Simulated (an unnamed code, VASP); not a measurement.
# LaCuH4: results and run times by method

The system is a crystal of composition LaCuH4. A relaxation of cell and atoms at the r²SCAN+rVV10 level (6 atoms, 6×6×6 k mesh) needed 36 min in VASP, with 1 MPI rank on an Intel Xeon.

Starting cell: 6 atoms, space group P4/mmm, edges of 3.509, 3.509 and 4.925 Å, angles of 90°, 10.11 Å³ per atom. Relaxation of cell and atoms, run with VASP 6.6.1. Settings: plane waves to 660 eV with PAW (Cu, H, La); a 6×6×6 k mesh; no spin polarisation. r²SCAN+rVV10 took 36 min with 1 MPI rank on an Intel Xeon. Result: relaxed volume 10.60 Å³/atom, no gap.

The time of r²SCAN+rVV10 includes a first relaxation with PBE, which took 12 min.

Starting cell: 6 atoms, space group P1, edges of 3.461, 3.527 and 4.950 Å, angles of 90.2°, 91.4° and 90.4°, 10.07 Å³ per atom. Relaxation of cell and atoms, computed with the unnamed code. Settings: plane waves to 420 eV with PAW; a 6×6×4 k mesh; no spin polarisation; PBEsol. Result: relaxed volume 10.51 Å³/atom, gap 1.41 eV.

Each step of the r²SCAN+rVV10 run was launched with `mpirun -np 1 vasp_std > vasp.out`.

Each time is the wall time of a single run on a shared host, where other jobs can slow it. The unnamed code was a development build of December 2026. Gaps are read on the k mesh, which can miss the band edges. Results belong to these settings; their convergence is not shown here.
